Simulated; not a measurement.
# Timings for SiNH2OClF: r²SCAN, CCSD(T) and more

SiNH2OClF (SMILES N[Si]([O])(F)Cl) has 7 atoms, and is taken here as neutral and with spin multiplicity 2. A run at the CCSD(T)/def2-SVP level (88 basis functions) finished in 41 s, on 2 threads of an Arm Neoverse N1.

Neighbour distances include: Si–Cl 2.06 Å, Si–F 1.62 Å, Si–O 1.62 Å, Si–N 1.76 Å. Single points, computed with an electronic-structure code. Settings: unrestricted. Each run used 2 threads of an Arm Neoverse N1.
- MP2 (def2-TZVPP, 205 functions; 13 frozen orbitals): 32 s; energy −979.57722 hartree, correlation energy −0.94890 hartree
- CCSD(T) (def2-SVP, 88 functions; 13 frozen orbitals): 41 s; energy −978.83101 hartree, correlation energy −0.77348 hartree

No cost ratio is given, since the runs differ in settings.

Another geometry was used too. Neighbour distances include: Si–Cl 2.25 Å, Si–F 1.60 Å, Si–O 1.50 Å, Si–N 1.76 Å. Single point, computed with an electronic-structure code. Settings: def2-SVP (88 functions); unrestricted; no search from other starts. r²SCAN-D4 took 4.5 s on 2 threads of an Arm Neoverse N1. Result: energy −980.21591 hartree.

The CCSD(T)/def2-SVP run was launched with `dft run input.yaml --threads 2 --pin off --max-ram 4350MiB --events-out events.jsonl --progress --plain --runs-dir runs`.

Each time is the wall time of a single run on a shared host, where other jobs can slow it. The times of the program are those of a development build of December 2026. Unless noted, its times include a search for a lower state from other starts. The results hold for the settings shown, and need not be converged.
